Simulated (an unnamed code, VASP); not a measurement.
# Tl2P4Te: results and run times by method

The system is a crystal of composition Tl2P4Te. A relaxation of cell and atoms at the r²SCAN+rVV10 level (7 atoms, 6×6×6 k mesh) finished in 2.9 min in the unnamed code, on 4 threads of an Arm Neoverse V2.

Starting cell: 7 atoms, space group I-42m, edges of 6.716 Å, angles of 129.3°, 129.3° and 74.6°, 25.26 Å³ per atom. Relaxation of cell and atoms, computed with the unnamed code. Settings: plane waves to 500 eV with PAW; a 6×6×6 k mesh; no spin polarisation. r²SCAN+rVV10 took 2.9 min on 4 threads of an Arm Neoverse V2. Result: relaxed volume 28.03 Å³/atom, gap 0.49 eV.

The cell is the same as at the start above. Single point with forces and stress, run with VASP 6.6.1. Settings: plane waves to 500 eV with PAW (P, Te, Tl_d); a 6×6×6 k mesh; no spin polarisation; PBEsol. Result: no gap, pressure 0.0 GPa, largest force 0.041 eV/Å.

The r²SCAN+rVV10 run was launched with `dft run input.yaml --threads 4 --pin off --max-ram 4608MiB --backend cpu --events-out ev --progress --plain --runs-dir out`.

Each time is the wall time of a single run on a host shared with other jobs, which makes it rough. The unnamed code was a development build of December 2026, and later builds may differ in speed. Gaps are read on the k mesh, which can miss the band edges. Results belong to these settings; their convergence is not shown here.
